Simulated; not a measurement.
# CdSi47C48: results and run times by method

The system is a supercell of composition CdSi47C48 with a charge of −2 per cell. A run at the HSE06 level (96 atoms, 1×1×1 shifted k mesh) finished in 88 s, on 8 threads of an Intel Xeon 6975P-C (Granite Rapids), building on an earlier run. Every run below took under five minutes.

Cell: 96 atoms, edges of 10.718, 10.718 and 10.129 Å, angles of 90°, 90° and 120°, 10.50 Å³ per atom. Single points with forces, run with an electronic-structure code. Settings: no spin polarisation. Each one ran with 8 threads of an Intel Xeon 6975P-C (Granite Rapids).
- PBE (plane waves to 420 eV with PAW (an earlier set); 2×2×2 shifted mesh; started from an earlier run; also populations and analysis of states): 23 s; gap 2.04 eV, largest force 0.049 eV/Å
- r²SCAN (plane waves to 500 eV with PAW (an earlier set); 1×1×1 shifted mesh): 12 s; gap 2.61 eV, largest force 0.111 eV/Å
- HSE06 (plane waves to 420 eV with PAW (an earlier set); 1×1×1 shifted mesh; started from an earlier run; also populations and analysis of states): 88 s; gap 3.19 eV, largest force 0.090 eV/Å

No ratio to PBE is drawn for r²SCAN or HSE06, since the runs differ in settings.

The HSE06 run was launched with `dft run input.yaml --threads 8 --pin off --max-ram 19783MiB --backend cpu --events-out ev --progress --plain --runs-dir out`.

Each time is the wall time of a single run on a shared host, where other jobs can slow it. The times of the program are those of a development build of December 2026. Gaps lie between the cell's highest filled and lowest empty level on the k mesh. Results belong to these settings; their convergence is not shown here.
